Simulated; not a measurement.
The cost of calculations on CH3NTeZn

CH3NTeZn (SMILES C1[NH][Zn][Te]1) has 7 atoms, and is taken here as neutral and with spin multiplicity 1. A geometry optimisation at the PBE0-D4/def2-TZVP level (178 basis functions) took 67 s, on 4 threads of an Intel Xeon Platinum 8259CL (Cascade Lake).

Neighbour distances at the start include: Zn–Te 2.51 Å, C–Te 2.18 Å, Zn–N 1.90 Å, C–N 1.43 Å. Geometry optimisations, run with an electronic-structure code. Settings: core potential.

Method     Basis                      Energy (hartree)  Dipole (D)  Wall time  Hardware
CAM-B3LYP  def2-SVP (100 functions)   −2141.76599       2.91        91 s       2 threads, Intel Xeon Platinum 8488C (Sapphire Rapids)
PBE0-D4    def2-TZVP (178 functions)  −2141.75407       2.40        67 s       4 threads, Intel Xeon Platinum 8259CL (Cascade Lake)

No ratio is drawn from the two times, since the runs differ in hardware and settings.

The PBE0-D4/def2-TZVP run was launched with:
    dft run in.yaml --threads 4 --pin off --events-out ev --progress --plain --max-ram 10444MiB

Times are wall-clock times, each measured once on a shared host, where other jobs can slow it. The times of the program are those of a development build of December 2026. Unless noted, its times include a search for a lower state from other starts. Results belong to these settings; their convergence is not shown here.
